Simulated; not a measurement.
# The cost of calculations on C24H20S2

C24H20S2 has 46 atoms, and is taken here with a charge of −1 and with spin multiplicity 2. A run at the PBE-QIDH/def2-TZVP level (938 basis functions) needed 23 s, on one NVIDIA H100 GPU and 2 threads of an AMD EPYC 7R13 (Zen 3), building on an earlier run. Every run below took under a minute.

Neighbour distances: C–S 1.76 to 1.77 Å, C–C 1.36 to 1.46 Å, S–H 1.36 Å, C–H 1.10 Å. Single points, computed with an electronic-structure code. Settings: def2-TZVP (938 functions); unrestricted; no search from other starts; density fitting. Each run used one NVIDIA H100 GPU and 2 threads of an AMD EPYC 7R13 (Zen 3).

| Method | Energy (hartree) | Wall time | Notes |
| --- | --- | --- | --- |
| PBE-D4 | −1721.87573 | 10 s | started from an earlier run |
| PBE0-D4 | −1722.00091 | 12 s |  |
| PBE-QIDH | −1721.57272 | 23 s | 34 frozen orbitals; started from an earlier run |

No ratio to PBE-D4 is drawn for PBE0-D4 or PBE-QIDH, because of different settings or a start from an earlier run. ⟨S²⟩ of the unrestricted determinant reaches 1.21, against 0.75 for a pure spin state.

The PBE-QIDH run was launched with `dft run in.yaml --threads 2 --pin off --events-out ev --progress --plain --max-ram 22528MiB --backend cuda --devices 0, --max-vram 18GiB`.

Times are wall-clock times, each measured once on a host shared with other jobs, which makes it rough. Other jobs may have used the GPU too. The program was a development build of December 2026, and later builds may differ in speed. Results belong to these settings; their convergence is not shown here.
